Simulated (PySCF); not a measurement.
The cost of calculations on C2N2Y

C2N2Y has 5 atoms, and is taken here with a charge of +1 and with spin multiplicity 1. A run at the B3LYP level (87 basis functions) needed 2.4 s in PySCF, on 2 threads of an Arm Neoverse V2, building on an earlier run. Every run below took under ten seconds.

Neighbour distances: Y–N 2.08 Å, Y–C 3.28 Å, C–N 1.20 Å. Single points with forces, run with PySCF 2.14.0. Settings: Y def2-SVP with ECP28, N def2-SVP, C def2-SVP (87 functions); density fitting; started from an earlier run. Hardware for each run: 2 threads of an Arm Neoverse V2.

Method  Energy (hartree)  HOMO–LUMO gap (eV)  Wall time
B3LYP   −223.61862        3.85                2.4 s
TPSSh   −223.60944        3.45                3.6 s

No ratio is drawn from the two times, because of a start from an earlier run.

The B3LYP run was launched with:
    OMP_NUM_THREADS=2 python run.py

Each time is the wall time of a single run on a shared host, where other jobs can slow it. Results belong to these settings; their convergence is not shown here.
